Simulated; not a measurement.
# What HF and r²SCAN cost for C3H6BO

C3H6BO (SMILES C[CH+]C[B-]#[O+]) has 11 atoms, and is taken here with a charge of +1 and with spin multiplicity 1. A run at the r²SCAN-D4/def2-SVP level (100 basis functions) needed 4.2 s, on 2 threads of an Intel Xeon at 2.5 GHz (Skylake/Cascade Lake).

Neighbour distances: B–O 1.17 Å, C–C 1.42 to 1.43 Å, B–C 1.60 Å, C–H 1.09 to 1.10 Å. Single points, computed with an electronic-structure code. Each one ran with 2 threads of an Intel Xeon at 2.5 GHz (Skylake/Cascade Lake).

| Method | Basis | Energy (hartree) | Wall time | Notes |
| --- | --- | --- | --- | --- |
| r²SCAN-D4 | def2-SVP (100 functions) | −217.42392 | 4.2 s | no search from other starts |
| HF | STO-3G (31 functions) | −213.71076 | 0.91 s |  |

No cost ratio is given, since the runs differ in settings.

The r²SCAN-D4/def2-SVP run was launched with `dft run input.yaml --threads 2 --pin off --max-ram 4350MiB --events-out events.jsonl --progress --plain --runs-dir runs`.

Each time is the wall time of a single run on a host shared with other jobs, which makes it rough. The times of the program are those of a development build of December 2026. Unless noted, its times include a search for a lower state from other starts. The results hold for the settings shown, and need not be converged.
